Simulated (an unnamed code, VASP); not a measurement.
Timings for Si63Te: PBE, HSE06 and more

The system is a supercell of composition Si63Te. A run at the HSE06 level (64 atoms, 1×1×1 shifted k mesh) finished in 30 s in the unnamed code, on one NVIDIA H100 GPU and 2 threads of an AMD EPYC 7R13 (Zen 3).

Cell: 64 atoms, edges of 10.866 Å, angles of 90°, 20.04 Å³ per atom. Single points with forces, populations and analysis of states, computed with the unnamed code. Settings: a 1×1×1 shifted k mesh; no spin polarisation; symmetry off. Each run used one NVIDIA H100 GPU and 2 threads of an AMD EPYC 7R13 (Zen 3).

Method  Basis        Gap (eV)  Largest force (eV/Å)  Wall time  Notes
r²SCAN  PAW, 500 eV  0.39      0.059                 12 s       also fields on a grid
HSE06   PAW, 420 eV  –         0.101                 30 s

No ratio is drawn from the two times, since the runs differ in settings. At one k point in this cell, the results of HSE06 may be off.

Another structure of this composition, at the start: 64 atoms, edges of 10.888 Å, angles of 90°, 20.17 Å³ per atom. Relaxation of the atoms, computed with the unnamed code. Settings: plane waves to 500 eV with PAW; a 2×2×2 shifted k mesh; no spin polarisation. r²SCAN took 2.4 min on 8 threads of an Intel Xeon Platinum 8375C (Ice Lake). Result: gap 0.33 eV.

Another structure of this composition, at the start: 64 atoms, edges of 10.938 Å, angles of 90°, 20.45 Å³ per atom. Relaxation of the atoms, run with VASP 6.6.1. Settings: plane waves to 350 eV with PAW (Si, Te); a 2×2×2 k mesh; no spin polarisation; PBE. Result: no gap.

The HSE06 run was launched with:
    dft run in.yaml --threads 2 --pin off --max-ram 20900MiB --runs-dir r --events-out ev --progress --plain --backend cuda --devices 0, --max-vram 18GiB

Each time is the wall time of a single run on a shared host, where other jobs can slow it. Other jobs may have used the GPU too. The unnamed code was a development build of December 2026, and later builds may differ in speed. Gaps lie between the cell's highest filled and lowest empty level on the k mesh. Results belong to these settings; their convergence is not shown here.
